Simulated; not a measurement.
# What PBE and HSE06 cost for In17P15

The system is a supercell of composition In17P15 with a charge of +1 per cell. A run at the HSE06 level (32 atoms, 1×1×1 shifted k mesh) needed 1.7 min, on 8 threads of an Intel Xeon 6975P-C (Granite Rapids), building on an earlier run. Every run below took under five minutes.

Cell: 32 atoms, edges of 10.233 Å, angles of 109.5°, 25.78 Å³ per atom. Single points with forces, run with an electronic-structure code. Settings: a 1×1×1 shifted k mesh; spin-polarised; total moment held. Hardware for each run: 8 threads of an Intel Xeon 6975P-C (Granite Rapids).

| Method | Basis | Gap (eV) | Largest force (eV/Å) | Net moment (μB) | Wall time | Notes |
| --- | --- | --- | --- | --- | --- | --- |
| LDA | PAW (an earlier set), 420 eV | 0.09 | 0.153 | 1.00 | 13 s |  |
| PBE | PAW (an earlier set), 550 eV | 0.19 | 0.002 | 1.00 | 16 s |  |
| r²SCAN | PAW (an earlier set), 500 eV | 0.43 | 0.066 | 1.00 | 17 s |  |
| HSE06 | PAW (an earlier set), 420 eV | – | 0.202 | – | 1.7 min | started from an earlier run; also populations, field gradients and analysis of states |

No ratio to PBE is drawn for r²SCAN or HSE06, since the runs differ in settings. At one k point in this cell, the results of HSE06 may be off.

The HSE06 run was launched with `dft run input.yaml --threads 8 --pin off --max-ram 18841MiB --backend cpu --events-out ev --progress --plain --runs-dir out`.

Each time is the wall time of a single run on a host shared with other jobs, which makes it rough. The times of the program are those of a development build of December 2026. With spin, its times can include a search for a lower state. Gaps lie between the cell's highest filled and lowest empty level on the k mesh. The 1×1×1 mesh is coarse, and a denser one would cost more. Results belong to these settings; their convergence is not shown here.
